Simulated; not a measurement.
# Timings for NHTeO: r²SCAN, CCSD(T) and more

NHTeO (SMILES ON=[Te]) has 4 atoms, and is taken here as neutral and with spin multiplicity 1. A run at the CCSD(T)/def2-TZVPP level (126 basis functions) finished in 46 s, on 1 thread of an Intel Xeon at 2.5 GHz (Skylake/Cascade Lake).

Neighbour distances: N–Te 1.90 Å, N–O 1.35 Å, O–H 0.98 Å. Single points, computed with an electronic-structure code. Each run used 1 thread of an Intel Xeon at 2.5 GHz (Skylake/Cascade Lake).
- r²SCAN-D4 (def2-SVP, 59 functions; no search from other starts; core potential): 2.5 s; energy −398.41695 hartree
- HF (STO-3G, 38 functions): 1.0 s; energy −6675.18078 hartree

No ratio is drawn from the two times, since the runs differ in settings.

Another geometry was used too. Neighbour distances: N–Te 1.97 Å, N–O 1.30 Å, O–H 0.99 Å. Single point, computed with an electronic-structure code. Settings: def2-TZVPP (126 functions); core potential. CCSD(T) (6 frozen orbitals) took 46 s on 1 thread of an Intel Xeon at 2.5 GHz (Skylake/Cascade Lake). Result: energy −397.74476 hartree, correlation energy −0.92984 hartree.

The CCSD(T)/def2-TZVPP run was launched with `dft run input.yaml --threads 1 --pin off --max-ram 2610MiB --events-out events.jsonl --progress --plain --runs-dir runs`.

Each time is the wall time of a single run on a shared host, where other jobs can slow it. The program was a development build of December 2026, and later builds may differ in speed. Unless noted, its times include a search for a lower state from other starts. The results hold for the settings shown, and need not be converged.
